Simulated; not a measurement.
# What HF and r²SCAN cost for CH2BClFNa

CH2BClFNa has 7 atoms, and is taken here as neutral and with spin multiplicity 1. A run at the r²SCAN-D4/def2-SVP level (85 basis functions) finished in 5.7 s, on 1 thread of an AMD EPYC (Zen 3). Every run below took under ten seconds.

Neighbour distances include: Na–Cl 2.50 Å, C–Cl 1.75 Å, Na–C 2.24 Å, B–F 1.33 Å. No bond of normal length joins CBClFNa, H and H, which come within 0.80 Å. Single points, computed with an electronic-structure code. Each one ran with 1 thread of an AMD EPYC (Zen 3).

| Method | Basis | Energy (hartree) | Wall time | Notes |
| --- | --- | --- | --- | --- |
| r²SCAN-D4 | def2-SVP (85 functions) | −785.96400 | 5.7 s | no search from other starts |
| HF | STO-3G (35 functions) | −775.30826 | 0.62 s |  |

No cost ratio is given, since the runs differ in settings.

The r²SCAN-D4/def2-SVP run was launched with `dft run input.yaml --threads 1 --pin off --max-ram 2610MiB --events-out events.jsonl --progress --plain --runs-dir runs`.

Times are wall-clock times, each measured once on a shared host, where other jobs can slow it. The program was a development build of December 2026, and later builds may differ in speed. Unless noted, its times include a search for a lower state from other starts. Results belong to these settings; their convergence is not shown here.
